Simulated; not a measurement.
# What PBE and CCSD(T) cost for CH5AlCl2O

CH5AlCl2O has 10 atoms, and is taken here as neutral and with spin multiplicity 1. A run at the CCSD(T)/def2-TZVPP level (258 basis functions) finished in 84 s, on 8 threads of a virtual AMD Turin. Every run below took under five minutes.

Neighbour distances include: Al–Cl 2.09 to 2.10 Å, Al–O 1.83 Å, Al–C 2.09 Å, Al–H 1.78 Å. The geometry comes from a search for a transition state. Single points, computed with an electronic-structure code. Each run used 8 threads of a virtual AMD Turin.

| Method | Basis | Energy (hartree) | Correlation energy (hartree) | HOMO–LUMO gap (eV) | Wall time | Notes |
| --- | --- | --- | --- | --- | --- | --- |
| LDA | def2-TZVPP (258 functions) | −1274.46422 | – | – | 2.0 s |  |
| PBE-D4 | def2-TZVPP (258 functions) | −1278.76995 | – | – | 2.4 s |  |
| B97M-V | def2-TZVPP (258 functions) | −1279.09570 | – | – | 6.0 s |  |
| r²SCAN-D4 | def2-TZVPP (258 functions) | −1279.27447 | – | – | 3.6 s |  |
| HF | STO-3G (42 functions) | −1262.48132 | – | – | 0.56 s |  |
| B3LYP-D4 | def2-TZVPP (258 functions) | −1279.48242 | – | – | 3.1 s |  |
| PBE0-D4 | def2-TZVPP (258 functions) | −1278.87448 | – | 8.76 | 3.3 s |  |
| ωB97M-V | def2-TZVPP (258 functions) | −1279.30312 | – | – | 7.0 s |  |
| PBE-QIDH | def2-TZVPP (258 functions) | −1278.60164 | – | – | 5.5 s | 17 frozen orbitals |
| MP2 | def2-QZVPP (474 functions) | −1277.81638 | −0.98990 | – | 15 s | 17 frozen orbitals |
| RPA@PBE | def2-TZVPP (258 functions) | −1278.20658 | −1.47587 | – | 4.8 s | 17 frozen orbitals |
| CCSD(T) | def2-TZVPP (258 functions) | −1277.78590 | −0.99790 | – | 84 s | 17 frozen orbitals |

At the same numerical settings on the same kind of machine, PBE-QIDH/def2-TZVPP took about 2.3 times as long as PBE-D4/def2-TZVPP, RPA@PBE/def2-TZVPP about 2.0 times and CCSD(T)/def2-TZVPP about 35 times. No ratio to PBE-D4/def2-TZVPP is drawn for MP2/def2-QZVPP, since the runs differ in settings.

The CCSD(T)/def2-TZVPP run was launched with `dft run in.yaml --threads 8 --pin off --events-out ev --progress --plain --max-ram 19148MiB`.

Times are wall-clock times, each measured once on a shared host, where other jobs can slow it. The times of the program are those of a development build of December 2026. Unless noted, its times include a search for a lower state from other starts. The results hold for the settings shown, and need not be converged.
